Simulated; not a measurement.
# CH4MgS at 6 levels of theory: results, times and hardware

CH4MgS has 7 atoms, and is taken here as neutral and with spin multiplicity 1. A run at the CCSD(T)/def2-TZVPP level (161 basis functions) needed 27 s, on 2 threads of an Arm Neoverse V2. Every run below took under a minute.

Neighbour distances: C–S 1.80 Å, S–H 1.34 Å, C–H 1.09 Å. No bond of normal length joins Mg and CH4S, which come within 3.26 Å. Single points, run with an electronic-structure code. Settings: def2-TZVPP (161 functions). Each run used 2 threads of an Arm Neoverse V2.
- PBE-D4: 1.5 s; energy −638.44712 hartree
- r²SCAN-D4: 3.2 s; energy −638.70888 hartree
- B3LYP-D4: 1.9 s; energy −638.85312 hartree
- PBE0-D4: 1.9 s; energy −638.50536 hartree, HOMO–LUMO gap 4.38 eV
- ωB97M-V: 6.5 s; energy −638.73541 hartree
- CCSD(T) (7 frozen orbitals): 27 s; energy −637.97458 hartree, correlation energy −0.61997 hartree

At the same numerical settings on the same kind of machine, r²SCAN-D4 took about 2.1 times as long as PBE-D4, ωB97M-V about 4.3 times and CCSD(T) about 18 times.

The CCSD(T) run was launched with `dft run in.yaml --threads 2 --pin off --events-out ev --progress --plain --max-ram 4352MiB`.

Each time is the wall time of a single run on a shared host, where other jobs can slow it. The times of the program are those of a development build of December 2026. Unless noted, its times include a search for a lower state from other starts. The results hold for the settings shown, and need not be converged.
